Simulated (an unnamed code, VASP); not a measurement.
The cost of calculations on In3As3

The system is a slab of composition In3As3. A relaxation of the atoms at the r²SCAN level (6 atoms, 6×4×1 k mesh) finished in 53 min in VASP, with 4 MPI ranks on an AMD EPYC 7R43 (Zen 3).

Starting cell: 6 atoms, edges of 4.320, 6.109 and 20.320 Å, angles of 90°. Relaxation of the atoms, computed with VASP 6.6.1. Settings: plane waves to 520 eV with PAW (As, In_d); a 6×4×1 k mesh; no spin polarisation. r²SCAN took 53 min with 4 MPI ranks on an AMD EPYC 7R43 (Zen 3). Result: gap 0.73 eV.

The time of r²SCAN includes a first step with PBE, which took 70 s.

Another structure of this composition, at the start: 6 atoms, edges of 4.374, 6.186 and 19.374 Å, angles of 90°. Relaxation of the atoms, run with the unnamed code. Further output: fields on a grid. Settings: plane waves to 420 eV with PAW; an 8×6×1 k mesh; no spin polarisation; PBE. Result: gap 0.55 eV.

Each step of the r²SCAN run was launched with:
    mpirun -np 4 vasp_std > vasp.out

Times are wall-clock times, each measured once on a host shared with other jobs, which makes it rough. Gaps lie between the cell's highest filled and lowest empty level on the k mesh. Results belong to these settings; their convergence is not shown here.
